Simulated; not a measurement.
# C2H9BrOSi2: results and run times by method

C2H9BrOSi2 (SMILES CO[SiH](Br)C[SiH3]) has 15 atoms, and is taken here as neutral and with spin multiplicity 1. A run at the CCSD(T)/def2-SVP level (155 basis functions) needed 40 s, on 4 threads of an Arm Neoverse V1. Every run below took under a minute.

Neighbour distances include: Si–Br 2.24 Å, Si–O 1.65 Å, Si–C 1.85 to 1.89 Å, C–O 1.40 Å. Single points, run with an electronic-structure code. Each one ran with 4 threads of an Arm Neoverse V1.

| Method | Basis | Energy (hartree) | Correlation energy (hartree) | Wall time | Notes |
| --- | --- | --- | --- | --- | --- |
| MP2 | def2-TZVPP (351 functions) | −3307.42338 | −1.11010 | 11 s | 22 frozen orbitals |
| CCSD(T) | def2-SVP (155 functions) | −3306.59283 | −0.98763 | 40 s | 22 frozen orbitals |

No ratio is drawn from the two times, since the runs differ in settings.

Another geometry was used too. Neighbour distances include: Si–Br 2.23 Å, Si–O 1.61 Å, Si–C 1.88 to 1.90 Å, C–O 1.40 Å. Single point, computed with an electronic-structure code. Settings: def2-SVP (155 functions); no search from other starts. r²SCAN-D4 took 2.1 s on 4 threads of an Arm Neoverse V1. Result: energy −3309.32149 hartree.

The CCSD(T)/def2-SVP run was launched with `dft run input.yaml --threads 4 --pin off --max-ram 7830MiB --events-out events.jsonl --progress --plain --runs-dir runs`.

Times are wall-clock times, each measured once on a host shared with other jobs, which makes it rough. The times of the program are those of a development build of December 2026. Unless noted, its times include a search for a lower state from other starts. Results belong to these settings; their convergence is not shown here.
